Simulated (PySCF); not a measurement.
# Timings for C6H7O: PBE, PBE0 and more

C6H7O (SMILES CCC#CCC#[O+]) has 14 atoms, and is taken here with a charge of +1 and with spin multiplicity 1. An NMR calculation at the PBE0/pcSseg-1 level (154 basis functions) finished in 15 s in PySCF, on 1 thread of an Arm Neoverse V1.

Neighbour distances: C–O 1.12 Å, C–C 1.21 to 1.53 Å, C–H 1.09 to 1.10 Å. NMR calculations, run with PySCF 2.14.0 (with in-house routines). Settings: density fitting. Each one ran with 1 thread of an Arm Neoverse V1.
- PBE (6-31G*, 112 functions; continuum solvent, dimethylsulfoxide): 9.7 s; mean C shielding 134.7 ppm, mean H shielding 29.28 ppm, HOMO–LUMO gap 3.27 eV
- BHandHLYP (pcSseg-1, 154 functions; continuum solvent, chloroform): 16 s; mean C shielding 123.1 ppm, mean H shielding 28.85 ppm, HOMO–LUMO gap 7.81 eV
- PBE0 (pcSseg-1, 154 functions; also field gradients): 15 s; mean C shielding 121.6 ppm, mean H shielding 28.59 ppm, HOMO–LUMO gap 5.15 eV

No ratio to PBE/6-31G* is drawn for BHandHLYP/pcSseg-1 or PBE0/pcSseg-1, since the runs differ in settings.

Times are wall-clock times, each measured once on a host shared with other jobs, which makes it rough. The results hold for the settings shown, and need not be converged.
